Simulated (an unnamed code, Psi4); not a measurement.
# What PBE and MP2 cost for C6H10OS

C6H10OS has 18 atoms, and is taken here with a charge of +1 and with spin multiplicity 2. A run at the MP2/def2-QZVPP level (769 basis functions) took 14 s in the unnamed code, on one NVIDIA H100 GPU and 2 threads of an AMD EPYC 7R13 (Zen 3).

Neighbour distances: C–S 1.73 to 1.79 Å, C–O 1.22 Å, C–C 1.35 to 1.51 Å, C–H 1.09 Å. Single points, run with the unnamed code. Settings: unrestricted. Each one ran with one NVIDIA H100 GPU and 2 threads of an AMD EPYC 7R13 (Zen 3).

| Method | Basis | Energy (hartree) | Correlation energy (hartree) | Wall time | Notes |
| --- | --- | --- | --- | --- | --- |
| PBE-D4 | def2-TZVPP (399 functions) | −707.34247 | – | 11 s |  |
| r²SCAN-D4 | def2-TZVPP (399 functions) | −707.68930 | – | 14 s |  |
| B3LYP-D4 | def2-TZVPP (399 functions) | −707.93545 | – | 19 s |  |
| PBE0-D4 | def2-TZVPP (399 functions) | −707.39141 | – | 21 s |  |
| ωB97M-V | def2-TZVPP (399 functions) | −707.71997 | – | 36 s |  |
| B2PLYP | def2-TZVPP (399 functions) | −707.48765 | – | 27 s | 12 frozen orbitals |
| MP2 | def2-TZVPP (399 functions) | −706.60707 | −1.34195 | 5.5 s | 12 frozen orbitals |
| MP2 | def2-QZVPP (769 functions) | −706.72583 | −1.43558 | 14 s | 12 frozen orbitals |

No ratio to PBE-D4/def2-TZVPP is drawn for the higher levels, because of different settings or searches for a lower state. ⟨S²⟩ of the unrestricted determinant reaches 1.10, against 0.75 for a pure spin state.

Another geometry was used too. Neighbour distances: C–S 1.75 to 1.79 Å, C–O 1.22 Å, C–C 1.35 to 1.51 Å, C–H 1.09 Å. Single points, computed with Psi4 1.11. Settings: def2-SVP (166 functions); unrestricted.

| Method | Energy (hartree) | Correlation energy (hartree) | Notes |
| --- | --- | --- | --- |
| PBE | −706.84906 | – | density fitting; also forces |
| M06-L | −707.37260 | – | density fitting; also forces |
| HF | −704.78061 | – | density fitting |
| PBE0 | −706.90414 | – | density fitting; also forces |
| B2PLYP | −706.92421 | – | 12 frozen orbitals; density fitting; density fitting for correlation |
| MP2 | −705.86490 | −1.08429 | 12 frozen orbitals; fitted SCF |

⟨S²⟩ of the unrestricted determinant reaches 1.06, against 0.75 for a pure spin state.

The MP2/def2-QZVPP run was launched with `dft run in.yaml --threads 2 --pin off --events-out ev --progress --plain --max-ram 32768MiB --backend cuda --devices 0, --max-vram 18GiB`.

Each time is the wall time of a single run on a host shared with other jobs, which makes it rough. Other jobs may have used the GPU too. The times of the unnamed code are those of a development build of December 2026. Unless noted, its times include a search for a lower state from other starts. Results belong to these settings; their convergence is not shown here.
